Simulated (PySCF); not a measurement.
What ωB97X-D and PBE0 cost for C7H12P2

C7H12P2 (SMILES C#CCP=PC(C)(C)C) has 21 atoms, and is taken here as neutral and with spin multiplicity 1. An NMR calculation at the PBE0/pcSseg-1 level (227 basis functions) needed 43 s in PySCF, on 1 thread of an Intel Xeon Platinum 8488C (Sapphire Rapids). Every run below took under a minute.

Neighbour distances: P–P 2.02 Å, C–P 1.89 to 1.90 Å, C–C 1.21 to 1.53 Å, C–H 1.07 to 1.10 Å. NMR calculations, run with PySCF 2.14.0 (with in-house routines). Settings: pcSseg-1 (227 functions); density fitting. Hardware for each run: 1 thread of an Intel Xeon Platinum 8488C (Sapphire Rapids).

Method   Mean C shielding (ppm)  Mean H shielding (ppm)  HOMO–LUMO gap (eV)  Wall time  Notes
PBE0     137.0                   29.26                   4.51                43 s       continuum solvent, chloroform
ωB97X-D  137.7                   29.49                   7.94                57 s

No cost ratio is given, since the runs differ in settings.

Each time is the wall time of a single run on a host shared with other jobs, which makes it rough. Results belong to these settings; their convergence is not shown here.
